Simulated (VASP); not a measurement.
The cost of calculations on Se

The system is a periodic cell of composition Se. A run at the r²SCAN level (1 atom, 1×1×1 k mesh) needed 22 min in VASP, with 1 MPI rank on an Intel Xeon.

Cell: 1 atom, edges of 15.000, 15.500 and 16.000 Å, angles of 90°. Single points with populations, run with VASP 6.6.1. Settings: a 1×1×1 k mesh; spin-polarised; symmetry off.

Method  Basis             Gap (eV)  Net moment (μB)  Wall time  Hardware                                               Notes
PBE     PAW (Se), 520 eV  none      2.00             14 min     1 MPI rank, Intel Xeon Platinum 8259CL (Cascade Lake)
PBEsol  PAW (Se), 520 eV  none      2.00             19 min     1 MPI rank, Intel Xeon (Emerald Rapids)                also fields on a grid
r²SCAN  PAW (Se), 440 eV  1.08      2.00             22 min     1 MPI rank, Intel Xeon                                 also fields on a grid

No ratio to PBE is drawn for r²SCAN, since the runs differ in hardware and settings. The time of r²SCAN includes a first step with PBE, which took 6.6 min.

Each step of the r²SCAN run was launched with:
    mpirun -np 1 vasp_gam > vasp.out

Each time is the wall time of a single run on a shared host, where other jobs can slow it. Gaps lie between the cell's highest filled and lowest empty level on the k mesh. The results hold for the settings shown, and need not be converged.
